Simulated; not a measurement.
# What SVWN5 and ωB97X cost for CH5NOSi

CH5NOSi has 9 atoms, and is taken here with a charge of −1 and with spin multiplicity 2. A run at the ωB97X/aug-cc-pVTZ level (303 basis functions) took 7.4 min, on 2 threads of an Arm Neoverse V1. Every run below took under ten minutes.

Neighbour distances include: Si–O 1.67 Å, Si–N 1.73 Å, Si–C 2.21 Å, C–O 1.44 Å. Single points, computed with an electronic-structure code. Settings: aug-cc-pVTZ (303 functions). Each one ran with 2 threads of an Arm Neoverse V1.

| Method | Energy (hartree) | Wall time | Notes |
| --- | --- | --- | --- |
| SVWN5 | −458.16136 | 23 s | restricted open-shell |
| ωB97X | −460.60629 | 7.4 min | unrestricted; also forces |

No cost ratio is given, since the runs differ in settings.

The ωB97X run was launched with `dft run in.yaml --threads 2 --pin off --events-out ev --progress --plain --max-ram 4352MiB`.

Each time is the wall time of a single run on a shared host, where other jobs can slow it. The times of the program are those of a development build of December 2026. Unless noted, its times include a search for a lower state from other starts. Results belong to these settings; their convergence is not shown here.
